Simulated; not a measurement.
# What PBE and PBE0 cost for MoO4

MoO4 (SMILES [O][Mo]([O])(=[O])=[O]) has 5 atoms, and is taken here as neutral and with spin multiplicity 3, which need not be its ground state. A run at the PBE0-D4/def2-SVPD level (126 basis functions) finished in 11 s, on 4 threads of an Arm Neoverse V2.

Neighbour distances: Mo–O 1.68 to 1.87 Å. Single points, run with an electronic-structure code. Settings: unrestricted; core potential. Hardware for each run: 4 threads of an Arm Neoverse V2.

| Method | Basis | Energy (hartree) | Wall time | Notes |
| --- | --- | --- | --- | --- |
| LDA | def2-TZVPPD | −367.02368 | 29 s |  |
| PBE-D4 | def2-TZVPPD | −369.00777 | 34 s |  |
| r²SCAN-D4 | def2-TZVPPD | −369.16534 | 55 s |  |
| B3LYP-D4 | def2-TZVPPD | −369.26987 | 23 s |  |
| PBE0-D4 | def2-SVPD (126 functions) | −368.53078 | 11 s |  |
| ωB97M-V | def2-TZVPPD | −369.05316 | 71 s |  |
| B2PLYP | def2-TZVPPD | −368.98737 | 40 s | 4 frozen orbitals |

No ratio to PBE-D4/def2-TZVPPD is drawn for the higher levels, because of different settings or searches for a lower state.

The PBE0-D4/def2-SVPD run was launched with `dft run input.yaml --threads 4 --pin off --max-ram 10240MiB --backend cpu --events-out ev --progress --plain --runs-dir out`.

Times are wall-clock times, each measured once on a host shared with other jobs, which makes it rough. The times of the program are those of a development build of December 2026. Unless noted, its times include a search for a lower state from other starts. Results belong to these settings; their convergence is not shown here.
